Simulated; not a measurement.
# CH2CuN at 3 levels of theory: results, times and hardware

CH2CuN has 5 atoms, and is taken here as neutral and with spin multiplicity 1. A run at the CCSD(T)/def2-TZVPP level (154 basis functions) took 7.8 s, on 2 threads of an Arm Neoverse V2.

Neighbour distances: Cu–C 1.86 Å, C–N 1.16 Å, Cu–H 1.53 Å, N–H 1.00 Å. Single points, computed with an electronic-structure code. Hardware for each run: 2 threads of an Arm Neoverse V2.
- PBE0 (def2-TZVPD, 140 functions; also forces): 2.1 s; energy −1734.21952 hartree, HOMO–LUMO gap 4.84 eV, dipole 7.26 D
- CCSD(T) (def2-TZVPP, 154 functions; 7 frozen orbitals): 7.8 s; energy −1733.57345 hartree, correlation energy −1.18030 hartree

No ratio is drawn from the two times, since the runs differ in settings.

Another geometry was used too. Neighbour distances: Cu–C 1.79 Å, C–N 1.17 Å, Cu–H 1.49 Å, N–H 0.99 Å. Single point, computed with an electronic-structure code. Settings: def2-SVP (69 functions); no search from other starts. r²SCAN-D4 took 0.94 s on 2 threads of an Arm Neoverse V2. Result: energy −1734.16325 hartree.

The CCSD(T)/def2-TZVPP run was launched with `dft run input.yaml --threads 2 --pin off --max-ram 4350MiB --events-out events.jsonl --progress --plain --runs-dir runs`.

Each time is the wall time of a single run on a host shared with other jobs, which makes it rough. The program was a development build of December 2026, and later builds may differ in speed. Unless noted, its times include a search for a lower state from other starts. The results hold for the settings shown, and need not be converged.
